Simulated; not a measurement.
# What PBE and PBE0 cost for MoSe2

MoSe2 has 3 atoms, and is taken here with a charge of +1 and with spin multiplicity 2. A run at the PBE0-D4/def2-TZVP level (136 basis functions) finished in 9.0 s, on 4 threads of an Arm Neoverse V2, building on an earlier run. Every run below took under a minute.

Neighbour distances: Mo–Se 2.38 Å, Se–Se 2.31 Å. Single points, computed with an electronic-structure code. Settings: def2-TZVP (136 functions); unrestricted; no search from other starts; core potential; started from an earlier run. Each one ran with 4 threads of an Arm Neoverse V2.
- PBE-D4 (also forces): 4.6 s; energy −4870.35425 hartree
- revPBE-D4: 4.1 s; energy −4870.71351 hartree
- r²SCAN-D4: 20 s; energy −4871.04498 hartree
- PBE0-D4: 9.0 s; energy −4870.45560 hartree
- r²SCANh-D4: 16 s; energy −4871.01617 hartree

No ratio to PBE-D4 is drawn for r²SCAN-D4, PBE0-D4 or r²SCANh-D4, since the runs differ in settings. ⟨S²⟩ of the unrestricted determinant reaches 2.13, against 0.75 for a pure spin state.

The PBE0-D4 run was launched with `dft run in.yaml --threads 4 --pin off --events-out ev --progress --plain --max-ram 3916MiB`.

Times are wall-clock times, each measured once on a host shared with other jobs, which makes it rough. The program was a development build of December 2026, and later builds may differ in speed. The results hold for the settings shown, and need not be converged.
